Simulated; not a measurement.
What PBE and CCSD(T) cost for NiI2

NiI2 has 3 atoms, and is taken here with a charge of +1 and with spin multiplicity 4, which need not be its ground state. A run at the CCSD(T)/def2-SVP level (83 basis functions) needed 40 s, on 4 threads of an Arm Neoverse V2, building on an earlier run. Every run below took under five minutes.

Neighbour distances: Ni–I 2.38 Å. Single points, run with an electronic-structure code. Settings: unrestricted; no search from other starts; core potential; started from an earlier run. Each run used 4 threads of an Arm Neoverse V2.

Method     Basis                      Energy (hartree)  Correlation energy (hartree)  Wall time  Notes
PBE-D4     def2-TZVP (145 functions)  −2103.26315       –                             97 s
r²SCAN-D4  def2-TZVP (145 functions)  −2103.73265       –                             41 s
PBE0-D4    def2-TZVP (145 functions)  −2103.28540       –                             62 s
CCSD(T)    def2-SVP (83 functions)    −2100.29231       −0.54879                      40 s       13 frozen orbitals

No ratio to PBE-D4/def2-TZVP is drawn for r²SCAN-D4/def2-TZVP, PBE0-D4/def2-TZVP or CCSD(T)/def2-SVP, because of different settings or a start from an earlier run. The T1 diagnostic reaches 0.047, so coupled cluster is less dependable here than usual.

The CCSD(T)/def2-SVP run was launched with:
    dft run in.yaml --threads 4 --pin off --events-out ev --progress --plain --max-ram 3916MiB

Times are wall-clock times, each measured once on a shared host, where other jobs can slow it. The program was a development build of December 2026, and later builds may differ in speed. Results belong to these settings; their convergence is not shown here.
